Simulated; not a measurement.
# C5H3F2NS at 3 levels of theory: results, times and hardware

C5H3F2NS (SMILES C=C(C(=S)C#N)C(F)F) has 12 atoms, and is taken here as neutral and with spin multiplicity 1. A run at the CCSD(T)/def2-SVP level (145 basis functions) took 43 s, on 4 threads of an Arm Neoverse V1. Every run below took under a minute.

Neighbour distances include: C–S 1.65 Å, C–F 1.36 Å, C–N 1.17 Å, C–C 1.35 to 1.51 Å. Single points, run with an electronic-structure code. Each one ran with 4 threads of an Arm Neoverse V1.
- MP2 (def2-TZVPP, 332 functions; 13 frozen orbitals): 13 s; energy −843.70133 hartree, correlation energy −1.63284 hartree
- CCSD(T) (def2-SVP, 145 functions; 13 frozen orbitals): 43 s; energy −842.79080 hartree, correlation energy −1.38655 hartree

No ratio is drawn from the two times, since the runs differ in settings.

Another geometry was used too. Neighbour distances include: C–S 1.64 Å, C–F 1.35 to 1.36 Å, C–N 1.15 Å, C–C 1.34 to 1.52 Å. Single point, run with an electronic-structure code. Settings: def2-SVP (145 functions); no search from other starts. r²SCAN-D4 took 2.4 s on 4 threads of an Arm Neoverse V1. Result: energy −844.18088 hartree.

The CCSD(T)/def2-SVP run was launched with `dft run input.yaml --threads 4 --pin off --max-ram 7830MiB --events-out events.jsonl --progress --plain --runs-dir runs`.

Times are wall-clock times, each measured once on a host shared with other jobs, which makes it rough. The times of the program are those of a development build of December 2026. Unless noted, its times include a search for a lower state from other starts. The results hold for the settings shown, and need not be converged.
